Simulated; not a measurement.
# The cost of calculations on C3H2ClNO

C3H2ClNO (SMILES Clc1cocn1) has 8 atoms, and is taken here as neutral and with spin multiplicity 3, which need not be its ground state. A run at the PBE0/def2-TZVPD level (252 basis functions) took 24 s, on 2 threads of an Intel Xeon at 2.7 GHz.

Neighbour distances include: C–Cl 1.72 Å, C–O 1.35 to 1.36 Å, C–N 1.30 to 1.38 Å, C–C 1.37 Å. Single point, run with an electronic-structure code. Settings: def2-TZVPD (252 functions); unrestricted. PBE0 took 24 s on 2 threads of an Intel Xeon at 2.7 GHz. Result: energy −705.20977 hartree.

Another geometry was used too. Neighbour distances include: C–Cl 1.69 Å, C–O 1.33 to 1.35 Å, C–N 1.29 to 1.36 Å, C–C 1.37 Å. Single point, computed with an electronic-structure code. Settings: def2-SVP (98 functions); unrestricted; no search from other starts. r²SCAN-D4 took 4.2 s on 2 threads of an Intel Xeon at 2.7 GHz. Result: energy −705.03542 hartree.

The PBE0/def2-TZVPD run was launched with `dft run input.yaml --threads 2 --pin off --max-ram 4350MiB --events-out events.jsonl --progress --plain --runs-dir runs`.

Times are wall-clock times, each measured once on a shared host, where other jobs can slow it. The program was a development build of December 2026, and later builds may differ in speed. Unless noted, its times include a search for a lower state from other starts. Results belong to these settings; their convergence is not shown here.
